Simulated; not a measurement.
# GaNSeF2: results and run times by method

GaNSeF2 (SMILES [F][Ga]([F])[N]=[Se]) has 5 atoms, and is taken here as neutral and with spin multiplicity 3, which need not be its ground state. A run at the CCSD(T)/def2-SVP level (106 basis functions) needed 69 s, on 2 threads of an Arm Neoverse V2. Every run below took under five minutes.

Neighbour distances: N–Se 1.72 Å, Ga–F 1.75 to 1.76 Å, Ga–N 1.83 Å. Single points, computed with an electronic-structure code. Settings: unrestricted. Each run used 2 threads of an Arm Neoverse V2.

| Method | Basis | Energy (hartree) | Correlation energy (hartree) | Dipole (D) | Wall time | Notes |
| --- | --- | --- | --- | --- | --- | --- |
| PBE0 | def2-TZVPD (228 functions) | −4580.21708 | – | 2.62 | 20 s | also forces |
| MP2 | def2-TZVPP (189 functions) | −4577.74517 | −1.15242 | – | 26 s | 21 frozen orbitals |
| CCSD(T) | def2-SVP (106 functions) | −4576.68818 | −0.97002 | – | 69 s | 21 frozen orbitals |

No ratio to PBE0/def2-TZVPD is drawn for MP2/def2-TZVPP or CCSD(T)/def2-SVP, since the runs differ in settings.

Another geometry was used too. Neighbour distances: N–Se 1.66 Å, Ga–F 1.75 to 1.77 Å, Ga–N 1.87 Å. Single point, computed with an electronic-structure code. Settings: def2-SVP (106 functions); unrestricted; no search from other starts. r²SCAN-D4 took 3.9 s on 2 threads of an Arm Neoverse V2. Result: energy −4580.02112 hartree.

The CCSD(T)/def2-SVP run was launched with `dft run input.yaml --threads 2 --pin off --max-ram 4350MiB --events-out events.jsonl --progress --plain --runs-dir runs`.

Each time is the wall time of a single run on a shared host, where other jobs can slow it. The times of the program are those of a development build of December 2026. Unless noted, its times include a search for a lower state from other starts. The results hold for the settings shown, and need not be converged.
